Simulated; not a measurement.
# The cost of calculations on ReAu3P4

The system is a crystal of composition ReAu3P4. A run at the r²SCAN level (8 atoms, 8×8×4 k mesh) took 20 s, on 1 thread of an AMD EPYC 9R45 (Zen 5). Every run below took under five minutes.

Cell: 8 atoms, space group P-4m2, edges of 3.794, 3.794 and 11.631 Å, angles of 90°, 20.93 Å³ per atom. Single points with forces and stress, computed with an electronic-structure code. Settings: an 8×8×4 k mesh; no spin polarisation. Each run used 1 thread of an AMD EPYC 9R45 (Zen 5).

| Method | Basis | Gap (eV) | Pressure (GPa) | Largest force (eV/Å) | Wall time | Notes |
| --- | --- | --- | --- | --- | --- | --- |
| PBE | PAW, 420 eV | none | 0.0 | 0.002 | 1.7 min | also bands on a path, DOS, Bader charges, populations and fields on a grid |
| r²SCAN | PAW, 500 eV | none | −2.5 | 0.108 | 20 s |  |

No ratio is drawn from the two times, since the runs differ in settings.

The r²SCAN run was launched with `dft run input.yaml --threads 1 --pin off --max-ram 2560MiB --backend cpu --events-out ev --progress --plain --runs-dir out`.

Times are wall-clock times, each measured once on a shared host, where other jobs can slow it. The times of the program are those of a development build of December 2026. Results belong to these settings; their convergence is not shown here.
